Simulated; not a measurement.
# What PBE and CCSD(T) cost for GaH3

GaH3 has 4 atoms, and is taken here as neutral and with spin multiplicity 1. A run at the CCSD(T)/def2-QZVPP level (179 basis functions) finished in 12 s, on 1 thread of an Arm Neoverse V2. Every run below took under a minute.

Neighbour distances: Ga–H 1.58 Å. No bond of normal length joins GaH, H and H, which come within 0.81 Å. Single points, computed with an electronic-structure code.

| Method | Basis | Energy (hartree) | Correlation energy (hartree) | Wall time | Hardware | Notes |
| --- | --- | --- | --- | --- | --- | --- |
| LDA | cc-pVDZ (42 functions) | −1923.44885 | – | 0.57 s | 1 thread, Intel Xeon 6975P-C (Granite Rapids) | unrestricted |
| PBE | cc-pVDZ (42 functions) | −1926.21935 | – | 1.1 s | 1 thread, Intel Xeon 6975P-C (Granite Rapids) | unrestricted |
| r²SCAN | cc-pVDZ (42 functions) | −1926.50012 | – | 3.9 s | 1 thread, Intel Xeon 6975P-C (Granite Rapids) | unrestricted |
| HF | cc-pVDZ (42 functions) | −1924.85733 | – | 0.51 s | 1 thread, Intel Xeon 6975P-C (Granite Rapids) | unrestricted |
| B3LYP | cc-pVDZ (42 functions) | −1926.58049 | – | 0.93 s | 1 thread, Intel Xeon 6975P-C (Granite Rapids) | unrestricted |
| PBE0 | cc-pVDZ (42 functions) | −1926.26077 | – | 1.1 s | 1 thread, Intel Xeon 6975P-C (Granite Rapids) | unrestricted |
| ωB97M-V | cc-pVDZ (42 functions) | −1926.39989 | – | 3.3 s | 1 thread, Intel Xeon 6975P-C (Granite Rapids) | unrestricted |
| B2PLYP | cc-pVDZ (42 functions) | −1926.09435 | – | 1.4 s | 1 thread, Intel Xeon 6975P-C (Granite Rapids) | 14 frozen orbitals; unrestricted |
| MP2 | cc-pVDZ (42 functions) | −1924.93064 | −0.07331 | 0.45 s | 1 thread, Intel Xeon 6975P-C (Granite Rapids) | 14 frozen orbitals; unrestricted |
| RPA@PBE | cc-pVDZ (42 functions) | −1925.02276 | −0.18994 | 1.8 s | 1 thread, Intel Xeon 6975P-C (Granite Rapids) | 14 frozen orbitals; unrestricted |
| CCSD(T) | cc-pVDZ (42 functions) | −1924.96454 | −0.11116 | 0.30 s | 1 thread, Intel Xeon 6975P-C (Granite Rapids) | 14 frozen orbitals |
| CCSD(T) | def2-QZVPP (179 functions) | −1925.06105 | −0.12987 | 12 s | 1 thread, Arm Neoverse V2 | 14 frozen orbitals |
| CCSDT(Q) | cc-pVDZ (42 functions) | −1924.96502 | −0.11163 | 0.90 s | 1 thread, Intel Xeon 6975P-C (Granite Rapids) | 14 frozen orbitals |
| CCSDTQ | cc-pVDZ (42 functions) | −1924.96503 | −0.11165 | 6.0 s | 1 thread, Intel Xeon 6975P-C (Granite Rapids) | 14 frozen orbitals |
| full CI | cc-pVDZ (42 functions) | −1924.96503 | – | 13 s | 1 thread, Intel Xeon 6975P-C (Granite Rapids) | 14 frozen orbitals |
| full CI | aug-cc-pVDZ (63 functions) | −1924.97096 | – | 13 s | 1 × NVIDIA H100 + 2 threads, AMD EPYC 7R13 (Zen 3) | 14 frozen orbitals |

With matching settings and hardware, full CI/cc-pVDZ took about 2.1 times as long as CCSDTQ/cc-pVDZ. No ratio to CCSDTQ/cc-pVDZ is drawn for full CI/aug-cc-pVDZ, since the runs differ in hardware and settings. ⟨S²⟩ of the unrestricted determinant reaches 0.44, against 0.00 for a pure spin state. CCSDTQ/cc-pVDZ lies 0.49 millihartree below CCSD(T)/cc-pVDZ.

The CCSD(T)/def2-QZVPP run was launched with `dft run in.yaml --threads 1 --pin off --events-out ev --progress --plain --max-ram 2393MiB`.

Times are wall-clock times, each measured once on a host shared with other jobs, which makes it rough. Other jobs may have used the GPU too. The program was a development build of December 2026, and later builds may differ in speed. Unless noted, its times include a search for a lower state from other starts. Results belong to these settings; their convergence is not shown here.
